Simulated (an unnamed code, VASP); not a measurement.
# What PBE and r²SCAN cost for HBr

The system is a crystal of composition HBr. A relaxation of cell and atoms at the r²SCAN+rVV10 level (2 atoms, 8×8×8 k mesh) needed 99 s in VASP, with 1 MPI rank on an Intel Xeon (Emerald Rapids).

Starting cell: 2 atoms, space group Pm-3m, edges of 2.992 Å, angles of 90°, 13.40 Å³ per atom. Relaxation of cell and atoms, computed with VASP 6.6.1. Settings: plane waves to 550 eV with PAW (Br, H); an 8×8×8 k mesh; no spin polarisation. r²SCAN+rVV10 took 99 s with 1 MPI rank on an Intel Xeon (Emerald Rapids). Result: relaxed volume 14.66 Å³/atom, no gap.

The time of r²SCAN+rVV10 includes a first relaxation with PBE, which took 8.2 s.

Starting cell: 2 atoms, space group Pm-3m, edges of 3.120 Å, angles of 90°, 15.18 Å³ per atom. Relaxation of cell and atoms, run with the unnamed code. Settings: plane waves to 420 eV with PAW; a 6×6×6 k mesh; no spin polarisation; PBE. Result: relaxed volume 14.35 Å³/atom, no gap.

Each step of the r²SCAN+rVV10 run was launched with `mpirun -np 1 vasp_std > vasp.out`.

Times are wall-clock times, each measured once on a host shared with other jobs, which makes it rough. Results belong to these settings; their convergence is not shown here.
